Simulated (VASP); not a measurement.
# How long does r²SCAN take for Mn?

The system is a crystal of composition Mn. A run at the r²SCAN level (1 atom, 20×20×20 k mesh) needed 7.9 min in VASP, with 1 MPI rank on an Intel Xeon Platinum 8259CL (Cascade Lake).

Cell: 1 atom, space group Pm-3m, edges of 2.253 Å, angles of 90°, 11.44 Å³ per atom. Single points with fields on a grid, run with VASP 6.6.1. Settings: plane waves to 520 eV with PAW (Mn_pv); no spin polarisation.
- PBE (47×47×47 mesh): 3.8 min with 1 MPI rank on an Intel Xeon Platinum 8259CL (Cascade Lake); no gap, pressure 9.7 GPa
- PBEsol (14×14×14 mesh): 27 s with 1 MPI rank on an AMD EPYC 7R13 (Zen 3); no gap, pressure 0.8 GPa

No cost ratio is given, since the runs differ in hardware and settings.

Another cell: 1 atom, space group Pm-3m, edges of 2.660 Å, angles of 90°, 18.83 Å³ per atom. Single point with populations and fields on a grid, run with VASP 6.6.1. Settings: plane waves to 520 eV with PAW (Mn_pv); a 20×20×20 k mesh; spin-polarised. r²SCAN took 7.9 min with 1 MPI rank on an Intel Xeon Platinum 8259CL (Cascade Lake). Result: no gap, pressure −0.1 GPa, net moment 4.24 μB.

The time of r²SCAN includes a first step with PBE, which took 72 s.

Each step of the r²SCAN run was launched with `mpirun -np 1 vasp_std > vasp.out`.

Each time is the wall time of a single run on a host shared with other jobs, which makes it rough. Results belong to these settings; their convergence is not shown here.
